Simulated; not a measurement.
Timings for LiBeB3H4: HF and r²SCAN

LiBeB3H4 has 9 atoms, and is taken here as neutral and with spin multiplicity 1. A run at the r²SCAN-D4/def2-SVP level (80 basis functions) needed 1.1 s, on 2 threads of an Arm Neoverse V2.

Neighbour distances include: B–B 1.50 to 1.59 Å, Be–B 1.83 to 1.90 Å, Li–B 2.05 to 2.16 Å, B–H 1.19 to 1.20 Å. Single points, computed with an electronic-structure code. Each run used 2 threads of an Arm Neoverse V2.

Method     Basis                    Energy (hartree)  Wall time  Notes
r²SCAN-D4  def2-SVP (80 functions)  −99.00818         1.1 s      no search from other starts
HF         STO-3G (29 functions)    −97.11629         0.10 s

No cost ratio is given, since the runs differ in settings.

The r²SCAN-D4/def2-SVP run was launched with:
    dft run input.yaml --threads 2 --pin off --max-ram 4350MiB --events-out events.jsonl --progress --plain --runs-dir runs

Each time is the wall time of a single run on a shared host, where other jobs can slow it. The program was a development build of December 2026, and later builds may differ in speed. Unless noted, its times include a search for a lower state from other starts. Results belong to these settings; their convergence is not shown here.
